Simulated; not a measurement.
# The cost of calculations on LuScN2

The system is a crystal of composition LuScN2. A run at the HSE06 level (4 atoms, 6×6×6 k mesh) took 3.3 min, on 2 threads of an Arm Neoverse V1.

Cell: 4 atoms, space group R-3m, edges of 5.656 Å, angles of 33.6°, 12.33 Å³ per atom. Single points with forces and stress, run with an electronic-structure code. Settings: no spin polarisation.

| Method | Basis | k mesh | Gap (eV) | Pressure (GPa) | Largest force (eV/Å) | Wall time | Hardware | Notes |
| --- | --- | --- | --- | --- | --- | --- | --- | --- |
| PBE | PAW, 420 eV | 10×10×10 | none | 2.4 | 0.064 | 10 s | 2 threads, Arm Neoverse V1 | also bands on a path and fields on a grid |
| r²SCAN | PAW, 500 eV | 6×6×6 | 0.19 | 0.1 | 0.002 | 5.7 s | 4 threads, Arm Neoverse N1 | also fields on a grid |
| HSE06 | PAW, 420 eV | 6×6×6 | 0.83 | 0.9 | 0.170 | 3.3 min | 2 threads, Arm Neoverse V1 | also bands on a path |

No ratio to PBE is drawn for r²SCAN or HSE06, since the runs differ in hardware or settings.

Starting cell: 4 atoms, space group R-3m, edges of 5.678 Å, angles of 33.6°, 12.48 Å³ per atom. Relaxation of cell and atoms, computed with an electronic-structure code. Settings: plane waves to 500 eV with PAW; an 8×8×8 k mesh; no spin polarisation. r²SCAN took 36 s on 2 threads of an Arm Neoverse V1. Result: relaxed volume 12.33 Å³/atom, gap 0.20 eV.

The HSE06 run was launched with `dft run input.yaml --threads 2 --pin off --max-ram 2211MiB --backend cpu --events-out ev --progress --plain --runs-dir out`.

Times are wall-clock times, each measured once on a host shared with other jobs, which makes it rough. The times of the program are those of a development build of December 2026. Gaps are read on the k mesh, which can miss the band edges. The results hold for the settings shown, and need not be converged.
